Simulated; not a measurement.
SrGe2Se3: results and run times by method

The system is a crystal of composition SrGe2Se3. A run at the r²SCAN level (6 atoms, 8×8×8 k mesh) finished in 41 s, on 2 threads of an Arm Neoverse V2. Every run below took under five minutes.

Cell: 6 atoms, space group Immm, edges of 7.228 Å, angles of 146.8°, 131.9° and 59.7°, 25.44 Å³ per atom. Single points with forces, stress and bands on a path, computed with an electronic-structure code. Settings: an 8×8×8 k mesh; no spin polarisation. Each one ran with 2 threads of an Arm Neoverse V2.

Method  Basis        Gap (eV)  Pressure (GPa)  Largest force (eV/Å)  Wall time
PBE     PAW, 420 eV  1.03      0.9             0.046                 22 s
r²SCAN  PAW, 500 eV  1.12      0.0             0.003                 41 s

No ratio is drawn from the two times, since the runs differ in settings.

Starting cell: 6 atoms, space group Immm, edges of 7.144 Å, angles of 146.8°, 131.9° and 59.6°, 24.52 Å³ per atom. Relaxation of cell and atoms, run with an electronic-structure code. Settings: plane waves to 500 eV with PAW; an 8×8×8 k mesh; no spin polarisation. r²SCAN+rVV10 took 91 s on 2 threads of an Intel Xeon 6975P-C (Granite Rapids). Result: relaxed volume 25.07 Å³/atom, gap 1.07 eV.

The r²SCAN run was launched with:
    dft run input.yaml --threads 2 --pin off --max-ram 3686MiB --backend cpu --events-out ev --progress --plain --runs-dir out

Each time is the wall time of a single run on a host shared with other jobs, which makes it rough. The program was a development build of December 2026, and later builds may differ in speed. Gaps are read on the k mesh, which can miss the band edges. Results belong to these settings; their convergence is not shown here.
